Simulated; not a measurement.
# Timings for C3H6Mg: HF and r²SCAN

C3H6Mg has 10 atoms, and is taken here as neutral and with spin multiplicity 1. A run at the r²SCAN-D4/def2-SVP level (90 basis functions) finished in 1.4 s, on 2 threads of an Intel Xeon Platinum 8259CL (Cascade Lake). Every run below took under ten seconds.

Neighbour distances: Mg–C 2.61 Å, C–C 1.20 to 1.44 Å, Mg–H 1.63 to 1.64 Å, C–H 1.06 to 1.09 Å. Single points, computed with an electronic-structure code. Hardware for each run: 2 threads of an Intel Xeon Platinum 8259CL (Cascade Lake).

| Method | Basis | Energy (hartree) | Wall time | Notes |
| --- | --- | --- | --- | --- |
| r²SCAN-D4 | def2-SVP (90 functions) | −317.63185 | 1.4 s | no search from other starts |
| HF | STO-3G (30 functions) | −312.66410 | 0.16 s |  |

No cost ratio is given, since the runs differ in settings.

The r²SCAN-D4/def2-SVP run was launched with `dft run input.yaml --threads 2 --pin off --max-ram 4350MiB --events-out events.jsonl --progress --plain --runs-dir runs`.

Each time is the wall time of a single run on a host shared with other jobs, which makes it rough. The program was a development build of December 2026, and later builds may differ in speed. Unless noted, its times include a search for a lower state from other starts. Results belong to these settings; their convergence is not shown here.
